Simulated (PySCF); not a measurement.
# The cost of calculations on C6H8F2

C6H8F2 (SMILES C=CC(=C)C(F)CF) has 16 atoms, and is taken here as neutral and with spin multiplicity 1. An NMR calculation at the PBE0/6-31G level (88 basis functions) took 12 s in PySCF, on 1 thread of an Intel Xeon Platinum 8488C (Sapphire Rapids). Every run below took under a minute.

Neighbour distances: C–F 1.37 to 1.38 Å, C–C 1.33 to 1.53 Å, C–H 1.08 to 1.10 Å. NMR calculations, computed with PySCF 2.14.0 (with in-house routines). Settings: density fitting. Hardware for each run: 1 thread of an Intel Xeon Platinum 8488C (Sapphire Rapids).

| Method | Basis | Mean C shielding (ppm) | Mean H shielding (ppm) | HOMO–LUMO gap (eV) | Wall time | Notes |
| --- | --- | --- | --- | --- | --- | --- |
| revPBE | 6-311G** (192 functions) | 68.1 | 26.40 | 4.11 | 25 s | continuum solvent, methanol |
| PBE0 | 6-31G (88 functions) | 87.7 | 27.31 | 6.14 | 12 s |  |

No ratio is drawn from the two times, since the runs differ in settings.

Times are wall-clock times, each measured once on a host shared with other jobs, which makes it rough. The results hold for the settings shown, and need not be converged.
